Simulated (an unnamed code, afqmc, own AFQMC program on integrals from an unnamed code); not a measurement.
The cost of calculations on HfOCl2

HfOCl2 has 4 atoms, and is taken here as neutral and with spin multiplicity 1. A run at the CCSD(T)/def2-QZVPP level (278 basis functions) took 10 s in the unnamed code, on one NVIDIA H100 GPU and 1 thread of an AMD EPYC 7R13 (Zen 3).

Neighbour distances: Hf–Cl 2.37 Å, Hf–O 1.74 Å. Single points, run with the unnamed code. Settings: core potential.

Method          Basis                       Energy (hartree)  Correlation energy (hartree)  HOMO–LUMO gap (eV)  Dipole (D)  Wall time  Hardware                                            Notes
PBE             def2-SVP (82 functions)     −1043.04885       –                             3.02                –           2.8 s      1 thread, AMD EPYC 7R13 (Zen 3)
B97M-V          def2-SVP (82 functions)     −1043.21795       –                             –                   –           9.0 s      1 thread, AMD EPYC 7R13 (Zen 3)
r²SCAN          def2-SVP (82 functions)     −1043.40879       –                             –                   3.96        4.9 s      1 thread, AMD EPYC 7R13 (Zen 3)                     also forces
HF              def2-SVP (82 functions)     −1041.16014       –                             –                   –           1.4 s      1 thread, AMD EPYC 7R13 (Zen 3)                     unrestricted
B3LYP           def2-SVP (82 functions)     −1043.51709       –                             –                   –           2.6 s      1 thread, AMD EPYC 7R13 (Zen 3)
PBE0            def2-SVP (82 functions)     −1043.07851       –                             5.25                4.02        3.6 s      1 thread, AMD EPYC 7R13 (Zen 3)                     also forces
ωB97M-V         def2-SVP (82 functions)     −1043.33451       –                             9.09                4.11        12 s       1 thread, AMD EPYC 7R13 (Zen 3)                     also forces
B2PLYP          def2-SVP (82 functions)     −1042.95381       –                             –                   –           3.9 s      1 thread, AMD EPYC 7R13 (Zen 3)                     15 frozen orbitals
RPA@PBE         def2-SVP (82 functions)     −1041.95568       −0.84854                      –                   –           2.8 s      1 thread, AMD EPYC 7R13 (Zen 3)                     15 frozen orbitals
SC-NEVPT2(8,8)  def2-SVP (82 functions)     −1041.69421       –                             –                   –           15 s       1 × NVIDIA H100 + 2 threads, AMD EPYC 7R13 (Zen 3)  frozen core
CCSD(T)         def2-SVP (82 functions)     −1041.74814       −0.58800                      –                   –           14 s       1 thread, AMD EPYC 7R13 (Zen 3)                     15 frozen orbitals; also forces
CCSD(T)         def2-QZVPP (278 functions)  −1042.46789       −0.84820                      –                   –           10 s       1 × NVIDIA H100 + 1 thread, AMD EPYC 7R13 (Zen 3)   15 frozen orbitals
CCSDT(Q)        def2-SVP (82 functions)     −1041.75029       −0.59015                      –                   –           24 s       1 × NVIDIA H100 + 1 thread, AMD EPYC 7R13 (Zen 3)   15 frozen orbitals

With matching settings and hardware, B3LYP/def2-SVP took about 0.29 times as long as B97M-V/def2-SVP, B2PLYP/def2-SVP about 0.44 times and RPA@PBE/def2-SVP about 0.31 times. A ratio under one can come from fewer iterations or a quieter host. No ratio to B97M-V/def2-SVP is drawn for the other higher levels, since the runs differ in hardware or settings. CCSDT(Q)/def2-SVP lies 2.15 millihartree below CCSD(T)/def2-SVP. A busy host probably lengthened the run of PBE/def2-SVP.

The geometry is the same as above. Single point, run with afqmc (an in-house AFQMC program). Settings: def2-SVP (82 functions); 24 correlated electrons; integrals made beforehand. AFQMC/CISD (phaseless, with the CISD trial state; statistical error 0.48 millihartree) result: energy −1041.75045 hartree.

Another geometry was used too. Neighbour distances: Hf–Cl 2.36 Å, Hf–O 1.74 Å. Single points, run with the unnamed code. Settings: core potential. Each one ran with 8 threads of an AMD EPYC 9R45 (Zen 5).

Method  Basis                       Energy (hartree)  Correlation energy (hartree)  Wall time  Notes
PBE-D4  def2-TZVPP (171 functions)  −1043.47531       –                             0.35 s
MP2     def2-QZVPP (278 functions)  −1042.66192       −1.04254                      1.2 s      11 frozen orbitals

No ratio is drawn from the two times, since the runs differ in settings.

The CCSD(T)/def2-QZVPP run was launched with:
    dft run in.yaml --threads 1 --pin off --events-out ev --progress --plain --max-ram 16896MiB --backend cuda --devices 0, --max-vram 18GiB

Times are wall-clock times, each measured once on a shared host, where other jobs can slow it. Other jobs may have used the GPU too. The unnamed code was a development build of December 2026, and later builds may differ in speed. Unless noted, its times include a search for a lower state from other starts. The results hold for the settings shown, and need not be converged.
